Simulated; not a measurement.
# The cost of calculations on Nb3Sb

The system is a crystal of composition Nb3Sb. A relaxation of cell and atoms at the r²SCAN level (8 atoms, 6×6×6 k mesh) needed 69 s, on 2 threads of an Intel Xeon Platinum 8259CL (Cascade Lake). Every run below took under five minutes.

Starting cell: 8 atoms, space group Pm-3n, edges of 5.264 Å, angles of 90°, 18.24 Å³ per atom. Relaxations of cell and atoms, computed with an electronic-structure code. Settings: a 6×6×6 k mesh; no spin polarisation. Hardware for each run: 2 threads of an Intel Xeon Platinum 8259CL (Cascade Lake).
- LDA (plane waves to 420 eV with PAW (an earlier set)): 40 s; relaxed volume 17.60 Å³/atom, no gap
- PBE (plane waves to 420 eV with PAW (an earlier set)): 45 s; relaxed volume 18.56 Å³/atom, no gap
- r²SCAN (plane waves to 500 eV with PAW (an earlier set)): 69 s; relaxed volume 18.41 Å³/atom, no gap

No ratio to PBE is drawn for r²SCAN, since the runs differ in settings.

The r²SCAN run was launched with `dft run input.yaml --threads 2 --pin off --max-ram 5632MiB --backend cpu --events-out ev --progress --plain --runs-dir out`.

Each time is the wall time of a single run on a host shared with other jobs, which makes it rough. The times of the program are those of a development build of December 2026. The results hold for the settings shown, and need not be converged.
